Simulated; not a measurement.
Timings for ZrNH4Cl2F: PBE and B3LYP

ZrNH4Cl2F has 9 atoms, and is taken here as neutral and with spin multiplicity 1. A geometry optimisation at the B3LYP-D4/def2-SVP level (115 basis functions) finished in 57 s, on 2 threads of an Intel Xeon 6975P-C (Granite Rapids).

Neighbour distances at the start include: Zr–Cl 2.36 Å, Zr–F 1.95 Å, Zr–N 2.01 Å, N–H 1.02 Å. No bond of normal length joins ZrNH2Cl2F and H2, which come within 2.13 Å. Geometry optimisation, run with an electronic-structure code. Settings: def2-SVP (115 functions); core potential. B3LYP-D4 took 57 s on 2 threads of an Intel Xeon 6975P-C (Granite Rapids). Result: energy −1124.36793 hartree, dipole 2.56 D.

Neighbour distances at the start include: Zr–Cl 2.36 to 2.48 Å, Zr–F 1.90 Å, Zr–N 2.00 Å, N–H 1.03 Å. No bond of normal length joins ZrNH2Cl2F and H2, which come within 2.58 Å. Geometry optimisation, computed with an electronic-structure code. Settings: def2-SVP (115 functions); core potential. PBE-D4 took 26 s on 2 threads of an Arm Neoverse V1. Result: energy −1123.78509 hartree, dipole 2.35 D.

The B3LYP-D4 run was launched with:
    dft run input.yaml --threads 2 --pin off --max-ram 3072MiB --backend cpu --events-out ev --progress --plain --runs-dir out

Each time is the wall time of a single run on a shared host, where other jobs can slow it. The times of the program are those of a development build of December 2026. Unless noted, its times include a search for a lower state from other starts. Results belong to these settings; their convergence is not shown here.
